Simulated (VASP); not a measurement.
What PBEsol and r²SCAN cost for Co3C2

The system is an interface cell of composition Co3C2. A run at the r²SCAN level (5 atoms, 15×15×1 k mesh) took 21 min in VASP, with 1 MPI rank on an Intel Xeon.

Cell: 5 atoms, edges of 2.457, 2.457 and 20.845 Å, angles of 90°, 90° and 120°. Single point with forces, stress, populations and fields on a grid, computed with VASP 6.6.1. Settings: plane waves to 520 eV with PAW (C, Co); a 10×10×1 k mesh; spin-polarised. PBEsol-D4 took 3.5 min with 1 MPI rank on an AMD EPYC 7R13 (Zen 3). Result: no gap, largest force 0.009 eV/Å, net moment 5.10 μB.

Another structure of this composition: 5 atoms, edges of 2.456, 2.456 and 20.897 Å, angles of 90°, 90° and 120°. Single point with forces, stress, populations and fields on a grid, run with VASP 6.6.1. Settings: plane waves to 580 eV with PAW (C, Co); a 15×15×1 k mesh; spin-polarised. r²SCAN took 21 min with 1 MPI rank on an Intel Xeon. Result: no gap, largest force 0.021 eV/Å, net moment 5.09 μB.

The time of r²SCAN includes a first step with PBE, which took 7.6 min.

Each step of the r²SCAN run was launched with:
    mpirun -np 1 vasp_std > vasp.out

Each time is the wall time of a single run on a shared host, where other jobs can slow it. The results hold for the settings shown, and need not be converged.
